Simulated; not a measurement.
What PBE-QIDH and RPA@PBE0 cost for BSi2NH7

BSi2NH7 has 11 atoms, and is taken here with a charge of +1 and with spin multiplicity 1. A run at the RPA@PBE0/pcseg-2 level (226 basis functions) finished in 4.3 s, on 4 threads of an Arm Neoverse V1. Every run below took under a minute.

Neighbour distances: Si–N 1.75 to 1.76 Å, B–N 1.41 Å, Si–H 1.48 to 1.49 Å, B–H 1.20 Å. Single points, run with an electronic-structure code. Each run used 4 threads of an Arm Neoverse V1.

Method    Basis                         Energy (hartree)  Correlation energy (hartree)  Wall time  Notes
PBE-QIDH  ANO-RCC-VTZP (226 functions)  −663.27577        –                             24 s       12 frozen orbitals; also forces
RPA@PBE0  pcseg-2 (226 functions)       −661.71127        −0.88024                      4.3 s      12 frozen orbitals

No cost ratio is given, since the runs differ in settings.

The RPA@PBE0/pcseg-2 run was launched with:
    dft run in.yaml --threads 4 --pin off --events-out ev --progress --plain --max-ram 10444MiB

Each time is the wall time of a single run on a host shared with other jobs, which makes it rough. The program was a development build of December 2026, and later builds may differ in speed. Unless noted, its times include a search for a lower state from other starts. Results belong to these settings; their convergence is not shown here.
